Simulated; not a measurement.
What PBE and CCSDT(Q) cost for Ga2AlH

Ga2AlH has 4 atoms, and is taken here as neutral and with spin multiplicity 1. A run at the CCSDT(Q)/cc-pVTZ level (134 basis functions) took 19 s, on one NVIDIA H100 GPU and 2 threads of an AMD EPYC 7R13 (Zen 3).

Neighbour distances: Ga–Ga 2.84 Å, Ga–Al 2.46 to 2.56 Å, Ga–H 1.59 Å. Single points, run with an electronic-structure code.

Method          Basis                      Energy (hartree)  Correlation energy (hartree)  Wall time  Hardware                                            Notes
PBE             cc-pVTZ (134 functions)    −4092.06187       –                             57 s       1 thread, AMD EPYC 7R13 (Zen 3)                     unrestricted
r²SCAN          cc-pVTZ (134 functions)    −4092.72581       –                             2.8 min    1 thread, AMD EPYC 7R13 (Zen 3)                     unrestricted
HF              cc-pVTZ (134 functions)    −4089.03564       –                             68 s       1 thread, AMD EPYC 7R13 (Zen 3)                     unrestricted
B3LYP           cc-pVTZ (134 functions)    −4092.89645       –                             1.7 min    1 thread, AMD EPYC 7R13 (Zen 3)                     unrestricted
HSE06           cc-pVTZ (134 functions)    −4092.14967       –                             2.1 min    1 thread, AMD EPYC 7R13 (Zen 3)                     unrestricted
ωB97M-V         cc-pVTZ (134 functions)    −4092.54138       –                             3.5 min    1 thread, AMD EPYC 7R13 (Zen 3)                     unrestricted
B2PLYP          cc-pVTZ (134 functions)    −4091.82300       –                             2.3 min    1 thread, AMD EPYC 7R13 (Zen 3)                     33 frozen orbitals; unrestricted
MP2             def2-mTZVP (97 functions)  −4089.09643       −0.17519                      7.0 s      1 thread, AMD EPYC 9R45 (Zen 5)                     33 frozen orbitals; also forces
RPA@PBE         cc-pVTZ (134 functions)    −4089.36454       −0.38883                      77 s       1 thread, AMD EPYC 7R13 (Zen 3)                     33 frozen orbitals; unrestricted
SC-NEVPT2(8,8)  cc-pVDZ (77 functions)     −4089.05082       –                             8.5 s      1 thread, AMD EPYC 9R45 (Zen 5)                     frozen core
CCSD(T)         cc-pVTZ (134 functions)    −4089.26279       −0.25302                      25 s       1 thread, AMD EPYC 7R13 (Zen 3)                     33 frozen orbitals
CCSDT(Q)        cc-pVTZ (134 functions)    −4089.26630       −0.25653                      19 s       1 × NVIDIA H100 + 2 threads, AMD EPYC 7R13 (Zen 3)  33 frozen orbitals

No ratio to PBE/cc-pVTZ is drawn for the higher levels, because of different hardware or settings or searches for a lower state. ⟨S²⟩ of the unrestricted determinant reaches 1.29, against 0.00 for a pure spin state. CCSDT(Q)/cc-pVTZ lies 3.51 millihartree below CCSD(T)/cc-pVTZ.

The CCSDT(Q)/cc-pVTZ run was launched with:
    dft run in.yaml --threads 2 --pin off --events-out ev --progress --plain --max-ram 24576MiB --backend cuda --devices 0, --max-vram 18GiB

Times are wall-clock times, each measured once on a host shared with other jobs, which makes it rough. Other jobs may have used the GPU too. The program was a development build of December 2026, and later builds may differ in speed. Unless noted, its times include a search for a lower state from other starts. Results belong to these settings; their convergence is not shown here.
